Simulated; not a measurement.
# What r²SCAN and HSE06 cost for Hf16SiO31

The system is a supercell of composition Hf16SiO31. A run at the HSE06 level (48 atoms, 1×1×1 shifted k mesh) took 31 s, on one NVIDIA H100 GPU and 4 threads of an AMD EPYC 7R13 (Zen 3).

Cell: 48 atoms, edges of 10.192, 10.353 and 5.271 Å, angles of 90°, 99.6° and 90°, 11.42 Å³ per atom. Single points with forces, populations and analysis of states, computed with an electronic-structure code. Settings: a 1×1×1 shifted k mesh; no spin polarisation; symmetry off. Each run used one NVIDIA H100 GPU and 4 threads of an AMD EPYC 7R13 (Zen 3).

| Method | Basis | Gap (eV) | Largest force (eV/Å) | Wall time |
| --- | --- | --- | --- | --- |
| r²SCAN | PAW, 500 eV | 1.23 | 0.236 | 8.4 s |
| HSE06 | PAW, 420 eV | 1.84 | 0.262 | 31 s |

No ratio is drawn from the two times, since the runs differ in settings. At one k point in this cell, the results of HSE06 may be off.

The HSE06 run was launched with `dft run in.yaml --threads 4 --pin off --max-ram 61750MiB --runs-dir r --events-out ev --progress --plain --backend cuda --devices 0, --max-vram 37GiB`.

Each time is the wall time of a single run on a shared host, where other jobs can slow it. Other jobs may have used the GPU too. The program was a development build of December 2026, and later builds may differ in speed. Gaps lie between the cell's highest filled and lowest empty level on the k mesh. The 1×1×1 mesh is coarse, and a denser one would cost more. The results hold for the settings shown, and need not be converged.
